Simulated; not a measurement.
The cost of calculations on C2H6AlO

C2H6AlO (SMILES C[O][Al+][CH3]) has 10 atoms, and is taken here with a charge of +1 and with spin multiplicity 1. A run at the CCSD(T)/def2-SVP level (90 basis functions) finished in 4.8 s, on 1 thread of an Arm Neoverse V2. Every run below took under ten seconds.

Neighbour distances: Al–O 1.61 Å, Al–C 1.90 Å, C–O 1.41 Å, C–H 1.10 Å. Single points, computed with an electronic-structure code. Hardware for each run: 1 thread of an Arm Neoverse V2.

Method   Basis                       Energy (hartree)  Correlation energy (hartree)  HOMO–LUMO gap (eV)  Wall time  Notes
PBE0     def2-TZVPD (211 functions)  −397.01946        –                             6.68                8.7 s      also forces
MP2      def2-TZVPP (219 functions)  −396.51926        −0.64074                      –                   4.5 s      8 frozen orbitals
CCSD(T)  def2-SVP (90 functions)     −396.18274        −0.57001                      –                   4.8 s      8 frozen orbitals

No ratio to PBE0/def2-TZVPD is drawn for MP2/def2-TZVPP or CCSD(T)/def2-SVP, since the runs differ in settings.

Another geometry was used too. Neighbour distances: Al–O 1.61 Å, Al–C 1.96 Å, C–O 1.44 Å, C–H 1.09 to 1.10 Å. Single point, run with an electronic-structure code. Settings: def2-SVP (90 functions); no search from other starts. r²SCAN-D4 took 2.0 s on 1 thread of an Arm Neoverse V2. Result: energy −396.93265 hartree.

The CCSD(T)/def2-SVP run was launched with:
    dft run input.yaml --threads 1 --pin off --max-ram 2610MiB --events-out events.jsonl --progress --plain --runs-dir runs

Each time is the wall time of a single run on a host shared with other jobs, which makes it rough. The program was a development build of December 2026, and later builds may differ in speed. Unless noted, its times include a search for a lower state from other starts. Results belong to these settings; their convergence is not shown here.
